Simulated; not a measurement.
# How long does PBE0 take for C10H12B2Ru?

C10H12B2Ru has 25 atoms, and is taken here with a charge of +1 and with spin multiplicity 2. A run at the PBE0-D4/def2-SVP level (259 basis functions) took 82 s, on 4 threads of an Arm Neoverse V2. Every run below took under five minutes.

Neighbour distances include: Ru–C 2.14 to 2.23 Å, Ru–B 2.67 Å, C–C 1.43 to 1.46 Å, B–C 1.53 Å. Single points, computed with an electronic-structure code. Settings: def2-SVP (259 functions); unrestricted; no search from other starts; core potential. Hardware for each run: 4 threads of an Arm Neoverse V2.
- PBE-D4 (started from an earlier run): 18 s; energy −531.78287 hartree
- r²SCAN-D4 (started from an earlier run): 82 s; energy −532.10109 hartree
- PBE0-D4: 82 s; energy −531.79571 hartree

No ratio to PBE-D4 is drawn for r²SCAN-D4 or PBE0-D4, because of different settings or a start from an earlier run.

The PBE0-D4 run was launched with `dft run in.yaml --threads 4 --pin off --events-out ev --progress --plain --max-ram 6963MiB`.

Each time is the wall time of a single run on a host shared with other jobs, which makes it rough. The program was a development build of December 2026, and later builds may differ in speed. Results belong to these settings; their convergence is not shown here.
